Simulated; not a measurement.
# The cost of calculations on CH3OSi2

CH3OSi2 has 7 atoms, and is taken here with a charge of +1 and with spin multiplicity 1. A run at the CCSD(T)/def2-TZVPP level (188 basis functions) took 43 s, on 2 threads of an Arm Neoverse V2. Every run below took under a minute.

Neighbour distances include: Si–O 1.75 to 1.76 Å, Si–C 1.82 to 1.87 Å, C–O 1.70 Å, Si–H 1.47 Å. Single points, run with an electronic-structure code. Settings: def2-TZVPP (188 functions). Each one ran with 2 threads of an Arm Neoverse V2.

| Method | Energy (hartree) | Correlation energy (hartree) | HOMO–LUMO gap (eV) | Wall time | Notes |
| --- | --- | --- | --- | --- | --- |
| PBE-D4 | −693.43299 | – | – | 2.5 s |  |
| r²SCAN-D4 | −693.73779 | – | – | 5.5 s |  |
| B3LYP-D4 | −693.90253 | – | – | 2.9 s |  |
| PBE0-D4 | −693.48283 | – | 5.45 | 3.1 s |  |
| ωB97M-V | −693.78564 | – | – | 11 s |  |
| CCSD(T) | −692.74907 | −0.64697 | – | 43 s | 12 frozen orbitals |

With matching settings and hardware, r²SCAN-D4 took about 2.2 times as long as PBE-D4, ωB97M-V about 4.3 times and CCSD(T) about 17 times.

The CCSD(T) run was launched with `dft run in.yaml --threads 2 --pin off --events-out ev --progress --plain --max-ram 4352MiB`.

Times are wall-clock times, each measured once on a shared host, where other jobs can slow it. The times of the program are those of a development build of December 2026. Unless noted, its times include a search for a lower state from other starts. The results hold for the settings shown, and need not be converged.
